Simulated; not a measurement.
# How long does CCSD(T) take for MgH3SO?

MgH3SO has 6 atoms, and is taken here with a charge of +1 and with spin multiplicity 1. A run at the CCSD(T)/def2-TZVPP level (147 basis functions) took 26 s, on 2 threads of an Arm Neoverse V1.

Neighbour distances include: Mg–S 2.72 Å, S–O 1.70 Å, Mg–O 2.02 Å, S–H 1.35 Å. Single points, run with an electronic-structure code. Settings: def2-TZVPP (147 functions). Each one ran with 2 threads of an Arm Neoverse V1.
- PBE-D4: 1.6 s; energy −674.69545 hartree
- r²SCAN-D4: 3.6 s; energy −674.97651 hartree
- B3LYP-D4: 2.2 s; energy −675.11658 hartree
- PBE0-D4: 2.1 s; energy −674.74378 hartree, HOMO–LUMO gap 5.01 eV
- ωB97M-V: 8.0 s; energy −675.00975 hartree
- CCSD(T) (7 frozen orbitals): 26 s; energy −674.21115 hartree, correlation energy −0.66826 hartree

On like hardware and at like settings, ωB97M-V took about 2.2 times as long as r²SCAN-D4, and CCSD(T) about 7.2 times.

The CCSD(T) run was launched with `dft run in.yaml --threads 2 --pin off --events-out ev --progress --plain --max-ram 4352MiB`.

Times are wall-clock times, each measured once on a shared host, where other jobs can slow it. The times of the program are those of a development build of December 2026. Unless noted, its times include a search for a lower state from other starts. The results hold for the settings shown, and need not be converged.
